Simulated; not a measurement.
# The cost of calculations on ZnPHSeS

ZnPHSeS has 5 atoms, and is taken here as neutral and with spin multiplicity 1. A run at the r²SCAN-D4/def2-SVP level (104 basis functions) needed 2.1 s, on 2 threads of an Arm Neoverse V1. Every run below took under ten seconds.

Neighbour distances include: Se–S 2.22 Å, P–Se 2.21 Å, Zn–P 2.61 Å, P–S 2.16 Å. Single points, computed with an electronic-structure code. Each one ran with 2 threads of an Arm Neoverse V1.

| Method | Basis | Energy (hartree) | Wall time | Notes |
| --- | --- | --- | --- | --- |
| r²SCAN-D4 | def2-SVP (104 functions) | −4920.23307 | 2.1 s | no search from other starts |
| HF | STO-3G (55 functions) | −4861.40321 | 5.4 s |  |

No ratio is drawn from the two times, since the runs differ in settings.

The r²SCAN-D4/def2-SVP run was launched with `dft run input.yaml --threads 2 --pin off --max-ram 4350MiB --events-out events.jsonl --progress --plain --runs-dir runs`.

Times are wall-clock times, each measured once on a shared host, where other jobs can slow it. The program was a development build of December 2026, and later builds may differ in speed. Unless noted, its times include a search for a lower state from other starts. The results hold for the settings shown, and need not be converged.
